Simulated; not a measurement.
# The cost of calculations on B2H3SOF

B2H3SOF has 8 atoms, and is taken here with a charge of −1 and with spin multiplicity 2. A run at the B2PLYP/ANO-RCC-VTZP level (196 basis functions) took 98 s, on 2 threads of an Arm Neoverse V2. Every run below took under five minutes.

Neighbour distances include: B–S 1.81 Å, B–F 1.32 Å, B–O 1.35 to 1.37 Å, S–H 1.34 Å. Single point with forces, computed with an electronic-structure code. Settings: 6-31G (55 functions); unrestricted. ωB97 took 4.3 s on 2 threads of an Arm Neoverse V2. Result: energy −624.71636 hartree.

Another geometry was used too. Neighbour distances include: B–S 1.91 Å, B–F 1.51 Å, B–O 1.19 to 1.51 Å, S–H 1.18 Å. The geometry need not be a minimum. Single point, run with an electronic-structure code. Settings: ANO-RCC-VTZP (196 functions); unrestricted. B2PLYP (9 frozen orbitals) took 98 s on 2 threads of an Arm Neoverse V2. Result: energy −625.93349 hartree.

The B2PLYP/ANO-RCC-VTZP run was launched with `dft run in.yaml --threads 2 --pin off --events-out ev --progress --plain --max-ram 4352MiB`.

Times are wall-clock times, each measured once on a host shared with other jobs, which makes it rough. The times of the program are those of a development build of December 2026. Unless noted, its times include a search for a lower state from other starts. The results hold for the settings shown, and need not be converged.
